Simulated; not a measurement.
Timings for GeH3F: PBE, CCSD(T) and more

GeH3F has 5 atoms, and is taken here as neutral and with spin multiplicity 1. A run at the CCSD(T)/def2-TZVPP level (121 basis functions) finished in 9.0 s, on 2 threads of an Arm Neoverse V2. Every run below took under ten seconds.

Neighbour distances: Ge–F 1.76 Å, Ge–H 1.61 Å, H–H 0.76 Å. No bond of normal length joins GeHF and H2, which come within 2.25 Å. Single points, computed with an electronic-structure code. Each run used 2 threads of an Arm Neoverse V2.

Method     Basis                       Energy (hartree)  Correlation energy (hartree)  HOMO–LUMO gap (eV)  Wall time  Notes
LDA        def2-TZVPP (121 functions)  −2174.83887       –                             –                   0.50 s
PBE-D4     def2-TZVPP (121 functions)  −2178.25839       –                             –                   0.85 s
B97M-V     def2-TZVPP (121 functions)  −2178.24298       –                             –                   3.3 s
r²SCAN-D4  def2-TZVPP (121 functions)  −2178.61550       –                             –                   1.8 s
HF         STO-3G (26 functions)       −2151.41974       –                             –                   0.10 s
B3LYP-D4   def2-TZVPP (121 functions)  −2178.73091       –                             –                   1.1 s
PBE0-D4    def2-TZVPP (121 functions)  −2178.30772       –                             5.11                1.1 s
ωB97M-V    def2-TZVPP (121 functions)  −2178.51959       –                             –                   3.4 s
B2PLYP     def2-TZVPP (121 functions)  −2178.24663       –                             –                   1.8 s      10 frozen orbitals
MP2        def2-QZVPP (236 functions)  −2177.42595       −0.80990                      –                   5.5 s      10 frozen orbitals
RPA@PBE    def2-TZVPP (121 functions)  −2177.34695       −0.82420                      –                   1.7 s      10 frozen orbitals
CCSD(T)    def2-TZVPP (121 functions)  −2177.11744       −0.54951                      –                   9.0 s      10 frozen orbitals

With matching settings and hardware, B2PLYP/def2-TZVPP took about 0.54 times as long as B97M-V/def2-TZVPP, RPA@PBE/def2-TZVPP about 0.50 times and CCSD(T)/def2-TZVPP about 2.7 times. A ratio under one can come from fewer iterations or a quieter host. No ratio to B97M-V/def2-TZVPP is drawn for MP2/def2-QZVPP, since the runs differ in settings.

The CCSD(T)/def2-TZVPP run was launched with:
    dft run in.yaml --threads 2 --pin off --events-out ev --progress --plain --max-ram 4352MiB

Each time is the wall time of a single run on a host shared with other jobs, which makes it rough. The times of the program are those of a development build of December 2026. Unless noted, its times include a search for a lower state from other starts. Results belong to these settings; their convergence is not shown here.
